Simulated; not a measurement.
# The cost of calculations on C4H4BrClF2

C4H4BrClF2 (SMILES CC(Cl)=CC(F)(F)Br) has 12 atoms, and is taken here as neutral and with spin multiplicity 1. A run at the CCSD(T)/def2-SVP level (154 basis functions) finished in 76 s, on 4 threads of an Arm Neoverse V1. Every run below took under five minutes.

Neighbour distances include: C–Br 1.98 Å, C–Cl 1.74 Å, C–F 1.33 to 1.34 Å, C–C 1.34 to 1.49 Å. Single points, run with an electronic-structure code. Each one ran with 4 threads of an Arm Neoverse V1.
- MP2 (def2-TZVPP, 332 functions; 20 frozen orbitals): 16 s; energy −3386.33656 hartree, correlation energy −1.61399 hartree
- CCSD(T) (def2-SVP, 154 functions; 20 frozen orbitals): 76 s; energy −3385.17895 hartree, correlation energy −1.35453 hartree

No ratio is drawn from the two times, since the runs differ in settings.

Another geometry was used too. Neighbour distances include: C–Br 2.01 Å, C–Cl 1.72 Å, C–F 1.34 Å, C–C 1.33 to 1.49 Å. Single point, computed with an electronic-structure code. Settings: def2-SVP (154 functions); no search from other starts. r²SCAN-D4 took 2.8 s on 4 threads of an Arm Neoverse V1. Result: energy −3387.92352 hartree.

The CCSD(T)/def2-SVP run was launched with `dft run input.yaml --threads 4 --pin off --max-ram 7830MiB --events-out events.jsonl --progress --plain --runs-dir runs`.

Times are wall-clock times, each measured once on a shared host, where other jobs can slow it. The program was a development build of December 2026, and later builds may differ in speed. Unless noted, its times include a search for a lower state from other starts. The results hold for the settings shown, and need not be converged.
